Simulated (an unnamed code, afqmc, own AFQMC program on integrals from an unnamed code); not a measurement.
# VN2H4F at 8 levels of theory: results, times and hardware

VN2H4F has 8 atoms, and is taken here as neutral and with spin multiplicity 3, which need not be its ground state. A run at the CCSD(T)/def2-QZVPP level (384 basis functions) finished in 6.4 min in the unnamed code, on one NVIDIA H100 GPU and 1 thread of an AMD EPYC 7R13 (Zen 3).

Neighbour distances: V–F 1.76 Å, V–N 1.83 to 1.85 Å, N–H 1.02 Å. Single points, computed with the unnamed code. Settings: unrestricted. Hardware for each run: one NVIDIA H100 GPU and 1 thread of an AMD EPYC 7R13 (Zen 3).

| Method | Basis | Energy (hartree) | Correlation energy (hartree) | Wall time | Notes |
| --- | --- | --- | --- | --- | --- |
| PBE | def2-TZVP (162 functions) | −1155.50854 | – | 13 s |  |
| r²SCAN | def2-TZVP (162 functions) | −1155.82613 | – | 19 s |  |
| B3LYP | def2-TZVP (162 functions) | −1155.97279 | – | 12 s |  |
| PBE0 | def2-TZVP (162 functions) | −1155.51121 | – | 17 s |  |
| ωB97M-V | def2-TZVP (162 functions) | −1155.80182 | – | 19 s |  |
| B2PLYP | def2-TZVP (162 functions) | −1155.53498 | – | 18 s | 12 frozen orbitals |
| CCSD(T) | def2-QZVPP (384 functions) | −1154.71607 | −0.94433 | 6.4 min | 12 frozen orbitals |

No ratio to PBE/def2-TZVP is drawn for the higher levels, because of different settings or searches for a lower state. A busy host probably lengthened several of these runs.

The geometry is the same as above. Single point, run with afqmc (an in-house AFQMC program). Settings: def2-SVP (93 functions); unrestricted; 26 correlated electrons; integrals made beforehand. AFQMC/CISD (phaseless, with the CISD trial state; statistical error 0.33 millihartree) result: energy −1154.04014 hartree.

The CCSD(T)/def2-QZVPP run was launched with `dft run in.yaml --threads 1 --pin off --events-out ev --progress --plain --max-ram 24576MiB --backend cuda --devices 0, --max-vram 18GiB`.

Each time is the wall time of a single run on a shared host, where other jobs can slow it. Other jobs may have used the GPU too. The times of the unnamed code are those of a development build of December 2026. Unless noted, its times include a search for a lower state from other starts. The results hold for the settings shown, and need not be converged.
